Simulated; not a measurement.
# How long does r²SCAN take for Pb3GeSe4?

The system is a crystal of composition Pb3GeSe4. A run at the r²SCAN level (8 atoms, 6×6×6 k mesh) needed 41 s, on 2 threads of an Arm Neoverse V1. Every run below took under a minute.

Cell: 8 atoms, space group I4/mmm, edges of 7.420 Å, angles of 131.7°, 131.7° and 70.6°, 27.86 Å³ per atom. Single points with forces, stress and bands on a path, computed with an electronic-structure code. Settings: a 6×6×6 k mesh; no spin polarisation. Hardware for each run: 2 threads of an Arm Neoverse V1.
- PBE (plane waves to 420 eV with PAW): 19 s; gap 0.16 eV, pressure 1.0 GPa, largest force 0.014 eV/Å
- r²SCAN (plane waves to 500 eV with PAW): 41 s; gap 0.37 eV, pressure 0.0 GPa, largest force 0.000 eV/Å

No cost ratio is given, since the runs differ in settings.

The r²SCAN run was launched with `dft run input.yaml --threads 2 --pin off --max-ram 3686MiB --backend cpu --events-out ev --progress --plain --runs-dir out`.

Each time is the wall time of a single run on a host shared with other jobs, which makes it rough. The times of the program are those of a development build of December 2026. Gaps are read on the k mesh, which can miss the band edges. Results belong to these settings; their convergence is not shown here.
